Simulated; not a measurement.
# How long does B3LYP take for SrAg2SnS4?

The system is a crystal of composition SrAg2SnS4. A run at the B3LYP level (8 atoms, 4×4×4 k mesh) needed 8.9 min, on 2 threads of an Arm Neoverse V1.

Cell: 8 atoms, space group I222, edges of 6.298 Å, angles of 112.3°, 101.2° and 115.2°, 23.65 Å³ per atom. Single point with forces, stress, bands on a path, DOS, Bader charges, populations and fields on a grid, run with an electronic-structure code. Settings: plane waves to 420 eV with PAW; a 4×4×4 k mesh; no spin polarisation. B3LYP took 8.9 min on 2 threads of an Arm Neoverse V1. Result: gap 1.69 eV, pressure 5.8 GPa, largest force 0.684 eV/Å.

The forces show that the atoms are well away from equilibrium.

Another cell: 8 atoms, space group I222, edges of 6.282 Å, angles of 112.3°, 101.2° and 115.2°, 23.48 Å³ per atom. Single point with forces, stress, bands on a path, DOS, Bader charges, populations and fields on a grid, run with an electronic-structure code. Settings: plane waves to 500 eV with PAW; a 6×6×6 k mesh; no spin polarisation; started from an earlier run. r²SCAN took 6.3 min on 1 thread of an Arm Neoverse N1. Result: gap 0.81 eV, pressure 3.1 GPa, largest force 0.768 eV/Å.

The forces show that the atoms are well away from equilibrium.

The B3LYP run was launched with `dft run input.yaml --threads 2 --pin off --max-ram 5120MiB --backend cpu --events-out ev --progress --plain --runs-dir out`.

Each time is the wall time of a single run on a shared host, where other jobs can slow it. The times of the program are those of a development build of December 2026. Gaps are read on the k mesh, which can miss the band edges. The results hold for the settings shown, and need not be converged.
